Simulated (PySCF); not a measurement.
# C2H5F3O2Si2 at 2 levels of theory: results, times and hardware

C2H5F3O2Si2 (SMILES FC(F)(F)C1O[SiH2]O[SiH2]1) has 14 atoms, and is taken here as neutral and with spin multiplicity 1. An NMR calculation at the B97-2/pcSseg-1 level (192 basis functions) took 35 s in PySCF, on 1 thread of an AMD EPYC 7B13 (Zen 3). Every run below took under a minute.

Neighbour distances include: Si–O 1.62 to 1.66 Å, Si–C 1.94 Å, C–F 1.34 to 1.35 Å, C–O 1.41 Å. NMR calculation with field gradients and fields on a grid, run with PySCF 2.14.0 (with in-house routines). Settings: pcSseg-1 (192 functions); density fitting; continuum solvent, cyclohexane. B97-2 took 35 s on 1 thread of an AMD EPYC 7B13 (Zen 3). Result: mean C shielding 85.1 ppm, mean H shielding 26.91 ppm, HOMO–LUMO gap 8.55 eV.

The geometry is the same as above. Single point, computed with PySCF 2.14.0 (with in-house routines). Settings: pcseg-1 (159 functions); density fitting; continuum solvent, dichloromethane. BHandHLYP took 8.4 s on 1 thread of an AMD EPYC 7B13 (Zen 3). Result: energy −1107.92729 hartree, HOMO–LUMO gap 11.06 eV, dipole 2.55 D.

Each time is the wall time of a single run on a host shared with other jobs, which makes it rough. Results belong to these settings; their convergence is not shown here.
